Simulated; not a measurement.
# C2H4FNOS: results and run times by method

C2H4FNOS (SMILES NC(F)(S)C=O) has 10 atoms, and is taken here as neutral and with spin multiplicity 1. A run at the CCSD(T)/def2-TZVPP level (253 basis functions) took 3.5 min, on 4 threads of an Arm Neoverse V1. Every run below took under five minutes.

Neighbour distances include: C–S 1.82 Å, C–F 1.38 Å, C–O 1.19 Å, C–N 1.40 Å. Single points, computed with an electronic-structure code. Each one ran with 4 threads of an Arm Neoverse V1.

| Method | Basis | Energy (hartree) | Correlation energy (hartree) | HOMO–LUMO gap (eV) | Dipole (D) | Wall time | Notes |
| --- | --- | --- | --- | --- | --- | --- | --- |
| PBE-D4 | def2-TZVPP (253 functions) | −706.26421 | – | 3.69 | 2.47 | 2.7 s | also forces |
| r²SCAN-D4 | def2-TZVPP (253 functions) | −706.58095 | – | 4.19 | 2.51 | 4.8 s | also forces |
| B3LYP-D4 | def2-TZVPP (253 functions) | −706.78794 | – | 5.77 | 2.57 | 4.6 s | also forces |
| PBE0-D4 | def2-TZVPP (253 functions) | −706.29624 | – | 6.25 | – | 3.0 s |  |
| ωB97X-V | def2-TZVPP (253 functions) | −706.59894 | – | 10.99 | – | 8.0 s |  |
| B2PLYP | def2-TZVPP (253 functions) | −706.41908 | – | – | – | 6.0 s | 10 frozen orbitals |
| MP2 | def2-QZVPP (475 functions) | −705.77280 | −1.27973 | – | – | 26 s | 10 frozen orbitals |
| CCSD(T) | def2-TZVPP (253 functions) | −705.73401 | −1.26568 | – | – | 3.5 min | 10 frozen orbitals |

At the same numerical settings on the same kind of machine, r²SCAN-D4/def2-TZVPP took about 1.8 times as long as PBE-D4/def2-TZVPP, and B3LYP-D4/def2-TZVPP about 1.7 times. No ratio to PBE-D4/def2-TZVPP is drawn for the other higher levels, since the runs differ in settings.

The CCSD(T)/def2-TZVPP run was launched with `dft run in.yaml --threads 4 --pin off --events-out ev --progress --plain --max-ram 10444MiB`.

Times are wall-clock times, each measured once on a shared host, where other jobs can slow it. The program was a development build of December 2026, and later builds may differ in speed. Unless noted, its times include a search for a lower state from other starts. Results belong to these settings; their convergence is not shown here.
